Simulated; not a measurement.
# Timings for C3H5F3Ge: LDA, CCSD(T) and more

C3H5F3Ge (SMILES C=C[CH2][Ge]([F])([F])[F]) has 12 atoms, and is taken here as neutral and with spin multiplicity 1. A run at the CCSD(T)/def2-SVP level (141 basis functions) took 35 s, on 4 threads of an Arm Neoverse V2. Every run below took under a minute.

Neighbour distances: Ge–F 1.71 to 1.72 Å, Ge–C 1.93 Å, C–C 1.33 to 1.49 Å, C–H 1.08 to 1.09 Å. Single points, run with an electronic-structure code. Hardware for each run: 4 threads of an Arm Neoverse V2.

| Method | Basis | Energy (hartree) | Correlation energy (hartree) | HOMO–LUMO gap (eV) | Dipole (D) | Wall time | Notes |
| --- | --- | --- | --- | --- | --- | --- | --- |
| LDA | def2-TZVPP (304 functions) | −2487.99641 | – | 5.08 | – | 1.9 s |  |
| revPBE-D4 | def2-TZVPP (304 functions) | −2493.87724 | – | 5.21 | – | 3.2 s |  |
| B97M-V | def2-TZVPP (304 functions) | −2493.66285 | – | 5.68 | – | 14 s |  |
| r²SCAN-D4 | def2-TZVPP (304 functions) | −2493.95605 | – | 5.63 | 3.57 | 8.0 s | also forces |
| HSE06-D4 | def2-TZVPP (304 functions) | −2493.45010 | – | 6.55 | – | 6.0 s |  |
| PBE0-D4 | def2-TZVPP (304 functions) | −2493.46876 | – | 7.33 | – | 6.0 s |  |
| r²SCAN0-D4 | def2-TZVPP (304 functions) | −2493.88389 | – | 7.62 | – | 8.5 s |  |
| PBE-QIDH | def2-TZVPP (304 functions) | −2493.08731 | – | – | – | 11 s | 15 frozen orbitals |
| MP2 | def2-TZVPP (304 functions) | −2491.98564 | −1.48717 | – | – | 7.0 s | 15 frozen orbitals |
| RPA@PBE | def2-TZVPP (304 functions) | −2492.68146 | −2.28375 | – | – | 11 s | 15 frozen orbitals |
| CCSD(T) | def2-SVP (141 functions) | −2490.95617 | −1.24497 | – | – | 35 s | 15 frozen orbitals |

At the same numerical settings on the same kind of machine, PBE-QIDH/def2-TZVPP took about 5.5 times as long as LDA/def2-TZVPP, MP2/def2-TZVPP about 3.7 times and RPA@PBE/def2-TZVPP about 5.5 times. No ratio to LDA/def2-TZVPP is drawn for r²SCAN-D4/def2-TZVPP or CCSD(T)/def2-SVP, since the runs differ in settings.

The CCSD(T)/def2-SVP run was launched with `dft run in.yaml --threads 4 --pin off --events-out ev --progress --plain --max-ram 11315MiB`.

Each time is the wall time of a single run on a host shared with other jobs, which makes it rough. The times of the program are those of a development build of December 2026. Unless noted, its times include a search for a lower state from other starts. Results belong to these settings; their convergence is not shown here.
